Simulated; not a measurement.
# CFGa at 11 levels of theory: results, times and hardware

CFGa has 3 atoms, and is taken here with a charge of +1 and with spin multiplicity 2. A run at the CCSDT(Q)/cc-pVDZ level (55 basis functions) finished in 17 s, on one NVIDIA H100 GPU and 2 threads of an AMD EPYC 7R13 (Zen 3). Every run below took under a minute.

Neighbour distances: Ga–F 1.74 Å, Ga–C 1.92 Å. Single points, run with an electronic-structure code. Settings: cc-pVDZ (55 functions).

| Method | Energy (hartree) | Correlation energy (hartree) | Wall time | Hardware | Notes |
| --- | --- | --- | --- | --- | --- |
| BLYP | −2062.33607 | – | 5.5 s | 1 thread, AMD EPYC 7R13 (Zen 3) | unrestricted |
| PBE | −2061.83682 | – | 6.5 s | 1 thread, AMD EPYC 7R13 (Zen 3) | unrestricted |
| r²SCAN | −2062.19482 | – | 10 s | 1 thread, AMD EPYC 7R13 (Zen 3) | unrestricted |
| HF | −2060.09401 | – | 2.9 s | 1 thread, AMD EPYC 7R13 (Zen 3) | unrestricted |
| B3LYP | −2062.31870 | – | 3.6 s | 1 thread, AMD EPYC 7R13 (Zen 3) | unrestricted |
| PBE0 | −2061.87317 | – | 3.9 s | 1 thread, AMD EPYC 7R13 (Zen 3) | unrestricted |
| ωB97M-V | −2062.13320 | – | 9.0 s | 1 thread, AMD EPYC 7R13 (Zen 3) | unrestricted |
| B2PLYP | −2061.74986 | – | 6.5 s | 1 thread, AMD EPYC 7R13 (Zen 3) | 16 frozen orbitals; unrestricted |
| RPA@PBE | −2060.54918 | −0.51149 | 8.5 s | 1 thread, AMD EPYC 7R13 (Zen 3) | 16 frozen orbitals; unrestricted |
| CCSD(T) | −2060.42150 | −0.32749 | 20 s | 1 thread, AMD EPYC 7R13 (Zen 3) | 16 frozen orbitals; unrestricted |
| CCSDT(Q) | −2060.42421 | −0.34577 | 17 s | 1 × NVIDIA H100 + 2 threads, AMD EPYC 7R13 (Zen 3) | 16 frozen orbitals; restricted open-shell |

No ratio to PBE is drawn for the higher levels, because of different hardware or settings or searches for a lower state. ⟨S²⟩ of the unrestricted determinant reaches 1.39, against 0.75 for a pure spin state. The T1 diagnostic reaches 0.053, so coupled cluster is less dependable here than usual.

The CCSDT(Q) run was launched with `dft run in.yaml --threads 2 --pin off --events-out ev --progress --plain --max-ram 24576MiB --backend cuda --devices 0, --max-vram 18GiB`.

Times are wall-clock times, each measured once on a shared host, where other jobs can slow it. Other jobs may have used the GPU too. The program was a development build of December 2026, and later builds may differ in speed. Unless noted, its times include a search for a lower state from other starts. The results hold for the settings shown, and need not be converged.
